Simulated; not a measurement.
# What r²SCAN and CCSD(T) cost for GeN2H3F

GeN2H3F (SMILES N[NH+]=[Ge-][F]) has 7 atoms, and is taken here as neutral and with spin multiplicity 1. A run at the CCSD(T)/def2-TZVP level (159 basis functions) took 84 s, on 2 threads of an Intel Xeon at 2.5 GHz (Skylake/Cascade Lake). Every run below took under five minutes.

Neighbour distances: Ge–F 1.79 Å, Ge–N 1.83 Å, N–N 1.41 Å, N–H 1.02 to 1.03 Å. Single points, computed with an electronic-structure code. Each run used 2 threads of an Intel Xeon at 2.5 GHz (Skylake/Cascade Lake).
- PBE0 (def2-TZVPD, 195 functions; also forces): 13 s; energy −2287.78358 hartree, HOMO–LUMO gap 4.96 eV, dipole 2.02 D
- CCSD(T) (def2-TZVP, 159 functions; 12 frozen orbitals): 84 s; energy −2286.49429 hartree, correlation energy −0.94647 hartree

No cost ratio is given, since the runs differ in settings.

Another geometry was used too. Neighbour distances: Ge–F 1.84 Å, Ge–N 1.81 Å, N–N 1.43 Å, N–H 1.01 to 1.02 Å. Single point, run with an electronic-structure code. Settings: def2-SVP (89 functions); no search from other starts. r²SCAN-D4 took 3.3 s on 2 threads of an Intel Xeon at 2.5 GHz (Skylake/Cascade Lake). Result: energy −2287.63358 hartree.

The CCSD(T)/def2-TZVP run was launched with `dft run input.yaml --threads 2 --pin off --max-ram 4350MiB --events-out events.jsonl --progress --plain --runs-dir runs`.

Each time is the wall time of a single run on a host shared with other jobs, which makes it rough. The program was a development build of December 2026, and later builds may differ in speed. Unless noted, its times include a search for a lower state from other starts. Results belong to these settings; their convergence is not shown here.
